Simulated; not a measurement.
The cost of calculations on CAlGe

CAlGe has 3 atoms, and is taken here with a charge of +1 and with spin multiplicity 3, which need not be its ground state. A run at the CCSDT(Q)/cc-pVDZ level (59 basis functions) took 2.4 min, on 1 thread of an Arm Neoverse N1. Every run below took under five minutes.

Neighbour distances: Al–Ge 2.47 Å, Ge–C 1.87 Å, Al–C 1.98 Å. Single points, computed with an electronic-structure code. Settings: cc-pVDZ (59 functions). Hardware for each run: 1 thread of an Arm Neoverse N1.

Method          Energy (hartree)  Correlation energy (hartree)  Wall time  Notes
BLYP            −2357.13649       –                             17 s       unrestricted
PBE             −2356.57941       –                             17 s       unrestricted
r²SCAN          −2357.01045       –                             31 s       unrestricted
HF              −2354.73439       –                             13 s       unrestricted
B3LYP           −2357.13335       –                             7.5 s      unrestricted
PBE0            −2356.64649       –                             8.0 s      unrestricted
ωB97M-V         −2356.93210       –                             40 s       unrestricted
B2PLYP          −2356.50054       –                             25 s       20 frozen orbitals; unrestricted
RPA@PBE         −2355.07743       −0.39320                      28 s       20 frozen orbitals; unrestricted
SC-NEVPT2(2,4)  −2354.91608       –                             29 s       frozen core; restricted open-shell; also forces
CCSD(T)         −2354.97649       −0.24210                      69 s       20 frozen orbitals; unrestricted
CCSDT(Q)        −2354.98201       −0.24762                      2.4 min    20 frozen orbitals; unrestricted

No ratio to PBE is drawn for the higher levels, because of different settings or searches for a lower state. ⟨S²⟩ of the unrestricted determinant reaches 2.67, against 2.00 for a pure spin state. CCSDT(Q) lies 5.52 millihartree below CCSD(T). The T1 diagnostic reaches 0.097, so coupled cluster is less dependable here than usual.

The CCSDT(Q) run was launched with:
    dft run in.yaml --threads 1 --pin off --events-out ev --progress --plain --max-ram 2393MiB

Times are wall-clock times, each measured once on a shared host, where other jobs can slow it. The times of the program are those of a development build of December 2026. Unless noted, its times include a search for a lower state from other starts. Results belong to these settings; their convergence is not shown here.
